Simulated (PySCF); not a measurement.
# Timings for MoNH2F5: PBE, CCSD(T) and more

MoNH2F5 has 9 atoms, and is taken here as neutral and with spin multiplicity 1. A run at the CCSD(T)/def2-SVP level (125 basis functions) needed 3.7 min in PySCF, on 2 threads of an AMD EPYC 9R45 (Zen 5). Every run below took under five minutes.

Neighbour distances: Mo–F 1.83 to 1.85 Å, Mo–N 1.91 Å, N–H 1.01 Å. Single points, run with PySCF 2.14.0. Settings: density fitting; core potential. Each one ran with 2 threads of an AMD EPYC 9R45 (Zen 5).

| Method | Basis | Energy (hartree) | Correlation energy (hartree) | HOMO–LUMO gap (eV) | Dipole (D) | Wall time | Notes |
| --- | --- | --- | --- | --- | --- | --- | --- |
| PBE-D4 | def2-TZVPP (270 functions) | −623.38676 | – | 2.89 | 3.66 | 17 s |  |
| SVWN5 | def2-TZVPP (270 functions) | −620.19349 | – | 2.88 | 3.77 | 15 s |  |
| r²SCAN-D4 | def2-TZVPP (270 functions) | −623.68827 | – | 3.19 | 3.80 | 26 s |  |
| B3LYP-D4 | def2-TZVPP (270 functions) | −623.88260 | – | 4.56 | 3.96 | 11 s |  |
| PBE0-D4 | def2-TZVPP (270 functions) | −623.29351 | – | 5.04 | 3.98 | 11 s |  |
| ωB97M-V | def2-TZVPP (270 functions) | −623.59863 | – | 9.52 | 3.99 | 69 s |  |
| PBE-QIDH | def2-TZVPP (270 functions) | −623.14707 | – | – | – | 12 s | 6 frozen orbitals |
| MP2 | def2-TZVPP (270 functions) | −622.77281 | −2.08754 | – | – | 5.1 s | 6 frozen orbitals |
| CCSD(T) | def2-SVP (125 functions) | −621.51710 | −1.58341 | – | – | 3.7 min | 6 frozen orbitals |

With matching settings and hardware, ωB97M-V/def2-TZVPP took about 4.0 times as long as PBE-D4/def2-TZVPP, PBE-QIDH/def2-TZVPP about 0.72 times and MP2/def2-TZVPP about 0.30 times. A ratio under one can come from fewer iterations or a quieter host. No ratio to PBE-D4/def2-TZVPP is drawn for CCSD(T)/def2-SVP, since the runs differ in settings.

The CCSD(T)/def2-SVP run was launched with `python input.py`.

Times are wall-clock times, each measured once on a host shared with other jobs, which makes it rough. Results belong to these settings; their convergence is not shown here.
